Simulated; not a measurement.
# Ga31CP32: results and run times by method

The system is a supercell of composition Ga31CP32 with a charge of −1 per cell. A run at the HSE06 level (64 atoms, 1×1×1 shifted k mesh) finished in 23 s, on one NVIDIA GB200 GPU and 8 threads of an Arm Neoverse V2. Every run below took under a minute.

Cell: 64 atoms, edges of 10.877 Å, angles of 90°, 20.11 Å³ per atom. Single point with forces, populations and analysis of states, computed with an electronic-structure code. Settings: plane waves to 420 eV with PAW; a 1×1×1 shifted k mesh; no spin polarisation; symmetry off. HSE06 took 23 s on one NVIDIA GB200 GPU and 8 threads of an Arm Neoverse V2. Result: largest force 0.180 eV/Å.

At one k point in this cell, the results of HSE06 may be off.

Starting cell: 64 atoms, edges of 10.877 Å, angles of 90°, 20.11 Å³ per atom. Its atoms' positions may differ from those above. Relaxation of the atoms, computed with an electronic-structure code. Further output: populations. Settings: plane waves to 420 eV with PAW; a 1×1×1 shifted k mesh; no spin polarisation; symmetry off. PBEsol took 4.2 s on one NVIDIA GB200 GPU and 8 threads of an Arm Neoverse V2. Result: gap 0.61 eV.

The HSE06 run was launched with `dft run in.yaml --threads 8 --pin off --max-ram 118750MiB --runs-dir r --events-out ev --progress --plain --backend cuda --devices 0, --max-vram 170GiB`.

Each time is the wall time of a single run on a host shared with other jobs, which makes it rough. Other jobs may have used the GPU too. The times of the program are those of a development build of December 2026. Gaps lie between the cell's highest filled and lowest empty level on the k mesh. The results hold for the settings shown, and need not be converged.
